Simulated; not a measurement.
How long does r²SCAN take for SiN2H3F?

SiN2H3F has 7 atoms, and is taken here with a charge of +1 and with spin multiplicity 2. A run at the r²SCAN-D4/def2-SVP level (75 basis functions) needed 1.6 s, on 1 thread of an Intel Xeon 6975P-C (Granite Rapids).

Neighbour distances include: Si–F 1.56 Å, Si–N 1.76 to 1.77 Å, N–N 1.35 Å, Si–H 1.42 Å. Single points, run with an electronic-structure code. Settings: unrestricted. Hardware for each run: 1 thread of an Intel Xeon 6975P-C (Granite Rapids).

Method     Basis                    Energy (hartree)  Wall time  Notes
r²SCAN-D4  def2-SVP (75 functions)  −499.97207        1.6 s      no search from other starts
HF         STO-3G (27 functions)    −492.64653        0.12 s

No ratio is drawn from the two times, since the runs differ in settings.

The r²SCAN-D4/def2-SVP run was launched with:
    dft run input.yaml --threads 1 --pin off --max-ram 2610MiB --events-out events.jsonl --progress --plain --runs-dir runs

Each time is the wall time of a single run on a host shared with other jobs, which makes it rough. The times of the program are those of a development build of December 2026. Unless noted, its times include a search for a lower state from other starts. Results belong to these settings; their convergence is not shown here.
